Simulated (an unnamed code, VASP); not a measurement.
# How long does HSE06 take for Ca11CuO12?

The system is a supercell of composition Ca11CuO12 with a charge of −1 per cell. A run at the HSE06 level (24 atoms, 1×1×1 shifted k mesh) needed 7.6 s in the unnamed code, on one NVIDIA H100 GPU and 4 threads of an AMD EPYC 7R13 (Zen 3).

Cell: 24 atoms, edges of 6.742, 6.742 and 10.114 Å, angles of 60°, 13.55 Å³ per atom. Single points with forces, populations and analysis of states, run with the unnamed code. Settings: a 1×1×1 shifted k mesh; no spin polarisation; symmetry off.

| Method | Basis | Gap (eV) | Largest force (eV/Å) | Wall time | Hardware |
| --- | --- | --- | --- | --- | --- |
| r²SCAN | PAW, 500 eV | 3.05 | 0.145 | 10 s | 4 threads, AMD EPYC 7R13 (Zen 3) |
| HSE06 | PAW, 420 eV | 4.60 | 0.287 | 7.6 s | 1 × NVIDIA H100 + 4 threads, AMD EPYC 7R13 (Zen 3) |

No cost ratio is given, since the runs differ in hardware and settings.

The cell is the same as above. Single point with forces and stress, computed with VASP 6.6.1. Settings: plane waves to 520 eV with PAW (Ca_sv, Cu, O); a 1×1×1 shifted k mesh; no spin polarisation; symmetry off. PBEsol result: largest force 0.047 eV/Å.

A busy host probably lengthened the run of PBEsol.

The HSE06 run was launched with `dft run in.yaml --threads 4 --pin off --max-ram 42750MiB --runs-dir r --events-out ev --progress --plain --backend cuda --devices 0, --max-vram 37GiB`.

Each time is the wall time of a single run on a shared host, where other jobs can slow it. Other jobs may have used the GPU too. The times of the unnamed code are those of a development build of December 2026. Gaps lie between the cell's highest filled and lowest empty level on the k mesh. The 1×1×1 mesh is coarse, and a denser one would cost more. The results hold for the settings shown, and need not be converged.
